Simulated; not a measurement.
# How long does CCSD(T) take for GaBSiNH6?

GaBSiNH6 has 10 atoms, and is taken here with a charge of +1 and with spin multiplicity 1. A run at the CCSD(T)/def2-SVP level (108 basis functions) needed 9.3 s, on 2 threads of an Arm Neoverse V2. Every run below took under ten seconds.

Neighbour distances include: Ga–Si 2.42 Å, Ga–N 1.83 Å, Ga–B 2.34 Å, B–N 1.40 Å. Single points, computed with an electronic-structure code. Each one ran with 2 threads of an Arm Neoverse V2.

| Method | Basis | Energy (hartree) | Correlation energy (hartree) | Wall time | Notes |
| --- | --- | --- | --- | --- | --- |
| MP2 | def2-TZVPP (236 functions) | −2295.29285 | −0.64094 | 5.7 s | 16 frozen orbitals |
| CCSD(T) | def2-SVP (108 functions) | −2294.81435 | −0.60802 | 9.3 s | 16 frozen orbitals |

No cost ratio is given, since the runs differ in settings.

The CCSD(T)/def2-SVP run was launched with `dft run input.yaml --threads 2 --pin off --max-ram 4350MiB --events-out events.jsonl --progress --plain --runs-dir runs`.

Each time is the wall time of a single run on a shared host, where other jobs can slow it. The times of the program are those of a development build of December 2026. Unless noted, its times include a search for a lower state from other starts. The results hold for the settings shown, and need not be converged.
